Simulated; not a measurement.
# Timings for CHBFI: r²SCAN and PBE0

CHBFI (SMILES FB=CI) has 5 atoms, and is taken here as neutral and with spin multiplicity 3, which need not be its ground state. A run at the PBE0/def2-TZVPD level (182 basis functions) finished in 11 s, on 1 thread of an Arm Neoverse V2. Every run below took under a minute.

Neighbour distances: C–I 2.11 Å, B–F 1.28 Å, B–C 1.39 Å, C–H 1.09 Å. Single point, run with an electronic-structure code. Settings: def2-TZVPD (182 functions); unrestricted; core potential. PBE0 took 11 s on 1 thread of an Arm Neoverse V2. Result: energy −460.91558 hartree.

Another geometry was used too. Neighbour distances: C–I 2.14 Å, B–F 1.28 Å, B–C 1.38 Å, C–H 1.07 Å. Single point, run with an electronic-structure code. Settings: def2-SVP (73 functions); unrestricted; no search from other starts; core potential. r²SCAN-D4 took 3.0 s on 1 thread of an Arm Neoverse V2. Result: energy −460.91822 hartree.

The PBE0/def2-TZVPD run was launched with `dft run input.yaml --threads 1 --pin off --max-ram 2610MiB --events-out events.jsonl --progress --plain --runs-dir runs`.

Times are wall-clock times, each measured once on a shared host, where other jobs can slow it. The times of the program are those of a development build of December 2026. Unless noted, its times include a search for a lower state from other starts. The results hold for the settings shown, and need not be converged.
